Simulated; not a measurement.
CH4AlSi: results and run times by method

CH4AlSi (SMILES C[Si][AlH+]) has 7 atoms, and is taken here with a charge of +1 and with spin multiplicity 1. A run at the r²SCAN-D4/def2-SVP level (70 basis functions) finished in 0.66 s, on 2 threads of an Intel Xeon Platinum 8488C (Sapphire Rapids). Every run below took under ten seconds.

Neighbour distances: Al–Si 2.44 Å, Si–C 1.92 Å, Al–H 1.57 Å, C–H 1.09 Å. Single points, computed with an electronic-structure code. Each one ran with 2 threads of an Intel Xeon Platinum 8488C (Sapphire Rapids).

Method     Basis                    Energy (hartree)  HOMO–LUMO gap (eV)  Wall time  Notes
r²SCAN-D4  def2-SVP (70 functions)  −571.79550        0.96                0.66 s     no search from other starts
HF         STO-3G (27 functions)    −564.14609        –                   0.10 s

No ratio is drawn from the two times, since the runs differ in settings.

The r²SCAN-D4/def2-SVP run was launched with:
    dft run input.yaml --threads 2 --pin off --max-ram 4350MiB --events-out events.jsonl --progress --plain --runs-dir runs

Times are wall-clock times, each measured once on a host shared with other jobs, which makes it rough. The times of the program are those of a development build of December 2026. Unless noted, its times include a search for a lower state from other starts. The results hold for the settings shown, and need not be converged.
